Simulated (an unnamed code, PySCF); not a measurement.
Timings for C6H5NOS: r²SCAN, CCSD(T) and more

C6H5NOS (SMILES O=Cc1cncc(S)c1) has 14 atoms, and is taken here as neutral and with spin multiplicity 1. A run at the CCSD(T)/def2-SVP level (155 basis functions) needed 27 s in the unnamed code, on 2 threads of an Intel Xeon 6975P-C (Granite Rapids).

Neighbour distances include: C–S 1.77 Å, C–O 1.21 Å, C–N 1.33 Å, C–C 1.40 to 1.48 Å. Single points, computed with the unnamed code. Each run used 2 threads of an Intel Xeon 6975P-C (Granite Rapids).

Method   Basis                       Energy (hartree)  Correlation energy (hartree)  Wall time  Notes
MP2      def2-TZVPP (360 functions)  −758.62166        −1.53047                      16 s       13 frozen orbitals
CCSD(T)  def2-SVP (155 functions)    −757.88644        −1.33975                      27 s       13 frozen orbitals

No cost ratio is given, since the runs differ in settings.

Another geometry was used too. Neighbour distances include: C–S 1.76 Å, C–O 1.20 Å, C–N 1.32 Å, C–C 1.39 to 1.47 Å. NMR calculation, run with PySCF 2.14.0 (with in-house routines). Settings: pcSseg-1 (185 functions); density fitting; PBE0. Result: mean C shielding 33.4 ppm, mean H shielding 23.75 ppm, HOMO–LUMO gap 4.72 eV.

Neighbour distances include: C–S 1.76 Å, C–O 1.20 Å, C–N 1.32 Å, C–C 1.39 to 1.47 Å. Single point, run with the unnamed code. Settings: def2-SVP (155 functions); no search from other starts. r²SCAN-D4 took 2.2 s on 2 threads of an Intel Xeon 6975P-C (Granite Rapids). Result: energy −759.18262 hartree, HOMO–LUMO gap 3.17 eV.

The CCSD(T)/def2-SVP run was launched with:
    dft run input.yaml --threads 2 --pin off --max-ram 5220MiB --events-out events.jsonl --progress --plain --runs-dir runs

Each time is the wall time of a single run on a host shared with other jobs, which makes it rough. The times of the unnamed code are those of a development build of December 2026. Unless noted, its times include a search for a lower state from other starts. The results hold for the settings shown, and need not be converged.
